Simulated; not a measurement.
# LiH2: results and run times by method

LiH2 has 3 atoms, and is taken here with a charge of +1 and with spin multiplicity 1. A run at the CCSDT(Q)/x2c-TZVPPall level (47 basis functions) finished in 2.1 s, on 1 thread of an Arm Neoverse V1. Every run below took under a minute.

Neighbour distances: H–H 0.75 Å. No bond of normal length joins Li and H2, which come within 1.99 Å. The geometry need not be a minimum. Single points, run with an electronic-structure code.

| Method | Basis | Energy (hartree) | Correlation energy (hartree) | HOMO–LUMO gap (eV) | Wall time | Hardware | Notes |
| --- | --- | --- | --- | --- | --- | --- | --- |
| LDA | cc-pVQZ (115 functions) | −8.29143 | – | – | 0.45 s | 1 thread, Arm Neoverse V1 |  |
| PBE | cc-pVQZ (115 functions) | −8.43370 | – | 11.09 | 0.72 s | 1 thread, Arm Neoverse V1 |  |
| r²SCAN | cc-pVQZ (115 functions) | −8.46183 | – | – | 1.6 s | 1 thread, Arm Neoverse V1 | also forces |
| HF | cc-pVQZ (115 functions) | −8.37906 | – | – | 0.27 s | 1 thread, Arm Neoverse V1 | unrestricted |
| B3LYP | cc-pVQZ (115 functions) | −8.47690 | – | – | 0.91 s | 1 thread, Arm Neoverse V1 |  |
| HSE06 | cc-pVQZ (115 functions) | −8.44056 | – | – | 0.81 s | 1 thread, Arm Neoverse V1 |  |
| PBE0 | cc-pVQZ (115 functions) | −8.44187 | – | 13.26 | 0.93 s | 1 thread, Arm Neoverse V1 | also forces |
| B2PLYP | cc-pVQZ (115 functions) | −8.44971 | – | – | 1.5 s | 1 thread, Arm Neoverse V1 | 1 frozen orbital |
| MP2 | 6-31++G** (31 functions) | −8.40071 | −0.02780 | – | 0.12 s | 1 thread, Arm Neoverse V1 | no frozen orbitals; unrestricted |
| RPA@PBE | cc-pVQZ (115 functions) | −8.45609 | −0.07911 | – | 1.6 s | 1 thread, Arm Neoverse V1 | 1 frozen orbital |
| SC-NEVPT2(2,4) | 6-31++G** (31 functions) | −8.40699 | – | – | 0.24 s | 1 thread, Intel Xeon at 2.6 GHz | frozen core; no search from other starts |
| CCSD(T) | cc-pVQZ (115 functions) | −8.41947 | −0.04040 | – | 12 s | 1 thread, Arm Neoverse V1 | 1 frozen orbital; also forces |
| BCCD(T) | cc-pVQZ (115 functions) | −8.41947 | −0.04040 | – | 2.4 s | 1 thread, Arm Neoverse V1 | 1 frozen orbital |
| CCSDT(Q) | x2c-TZVPPall (47 functions) | −8.41768 | −0.03939 | – | 2.1 s | 1 thread, Arm Neoverse V1 | 1 frozen orbital; unrestricted |

On like hardware and at like settings, RPA@PBE/cc-pVQZ took about as long as B2PLYP/cc-pVQZ, and BCCD(T)/cc-pVQZ about 1.6 times as long. No ratio to B2PLYP/cc-pVQZ is drawn for the other higher levels, since the runs differ in hardware or settings.

Neighbour distances at the start: H–H 0.75 Å. No bond of normal length joins H2 and Li, which come within 2.02 Å. Geometry optimisations, computed with an electronic-structure code.

| Method | Basis | Energy (hartree) | Correlation energy (hartree) | Wall time | Hardware | Notes |
| --- | --- | --- | --- | --- | --- | --- |
| PBE-D4 | def2-TZVPP (47 functions) | −8.43321 | – | 3.0 s | 1 thread, Intel Xeon at 2.5 GHz (Skylake/Cascade Lake) |  |
| r²SCAN-D4 | def2-TZVPP (47 functions) | −8.46085 | – | 6.6 s | 1 thread, Intel Xeon at 2.5 GHz (Skylake/Cascade Lake) |  |
| B3LYP-D4 | def2-TZVPP (47 functions) | −8.47624 | – | 3.6 s | 1 thread, Intel Xeon at 2.5 GHz (Skylake/Cascade Lake) |  |
| B2PLYP | def2-TZVPP (47 functions) | −8.45696 | – | 7.7 s | 1 thread, Intel Xeon at 2.5 GHz (Skylake/Cascade Lake) | no frozen orbitals |
| MP2 | def2-TZVPP (47 functions) | −8.43969 | −0.06187 | 3.4 s | 1 thread, Intel Xeon at 2.5 GHz (Skylake/Cascade Lake) | no frozen orbitals |
| CCSD(T) | cc-pV(T+d)Z | −8.43142 | −0.05287 | 3.2 s | 2 threads, AMD EPYC 7R43 (Zen 3) | no frozen orbitals |

No ratio to PBE-D4/def2-TZVPP is drawn for the higher levels, because of different hardware or settings or possibly different numbers of steps. A busy host probably lengthened the run of MP2/def2-TZVPP.

The CCSDT(Q)/x2c-TZVPPall run was launched with `dft run in.yaml --threads 1 --pin off --events-out ev --progress --plain --max-ram 2393MiB`.

Times are wall-clock times, each measured once on a host shared with other jobs, which makes it rough. The times of the program are those of a development build of December 2026. Unless noted, its times include a search for a lower state from other starts. Results belong to these settings; their convergence is not shown here.
